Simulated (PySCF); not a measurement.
# The cost of calculations on C6H4F2O

C6H4F2O (SMILES Oc1ccc(F)c(F)c1) has 13 atoms, and is taken here as neutral and with spin multiplicity 1. An NMR calculation at the PBE0/pcSseg-1 level (173 basis functions) needed 20 s in PySCF, on 1 thread of an Arm Neoverse V1. Every run below took under five minutes.

Neighbour distances include: C–F 1.34 to 1.35 Å, C–O 1.35 Å, C–C 1.38 to 1.39 Å, O–H 0.96 Å. NMR calculations, run with PySCF 2.14.0 (with in-house routines). Settings: density fitting. Each run used 1 thread of an Arm Neoverse V1.
- LDA (ANO-RCC-VDZP, 146 functions): 91 s; mean C shielding 54.9 ppm, mean H shielding 24.91 ppm, HOMO–LUMO gap 4.16 eV
- PBE0 (pcSseg-1, 173 functions; also field gradients): 20 s; mean C shielding 49.9 ppm, mean H shielding 25.44 ppm, HOMO–LUMO gap 6.11 eV

No ratio is drawn from the two times, since the runs differ in settings.

Each time is the wall time of a single run on a shared host, where other jobs can slow it. The results hold for the settings shown, and need not be converged.
